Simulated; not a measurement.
# AlBSiH4O: results and run times by method

AlBSiH4O has 8 atoms, and is taken here as neutral and with spin multiplicity 1. A run at the CCSD(T)/def2-TZVPP level (202 basis functions) took 48 s, on 2 threads of an Arm Neoverse V2.

Neighbour distances include: Al–Si 2.40 Å, Si–O 1.64 Å, Al–O 1.78 Å, B–Si 1.90 Å. Single points, computed with an electronic-structure code. Settings: def2-TZVPP (202 functions). Each one ran with 2 threads of an Arm Neoverse V2.
- PBE-D4: 2.4 s; energy −634.08376 hartree
- r²SCAN-D4: 4.9 s; energy −634.38339 hartree
- B3LYP-D4: 3.1 s; energy −634.54454 hartree
- PBE0-D4: 3.3 s; energy −634.13698 hartree, HOMO–LUMO gap 4.45 eV
- ωB97M-V: 11 s; energy −634.40884 hartree
- CCSD(T) (12 frozen orbitals): 48 s; energy −633.40035 hartree, correlation energy −0.60502 hartree

With matching settings and hardware, r²SCAN-D4 took about 2.1 times as long as PBE-D4, ωB97M-V about 4.5 times and CCSD(T) about 20 times.

The CCSD(T) run was launched with `dft run in.yaml --threads 2 --pin off --events-out ev --progress --plain --max-ram 4352MiB`.

Times are wall-clock times, each measured once on a shared host, where other jobs can slow it. The times of the program are those of a development build of December 2026. Unless noted, its times include a search for a lower state from other starts. Results belong to these settings; their convergence is not shown here.
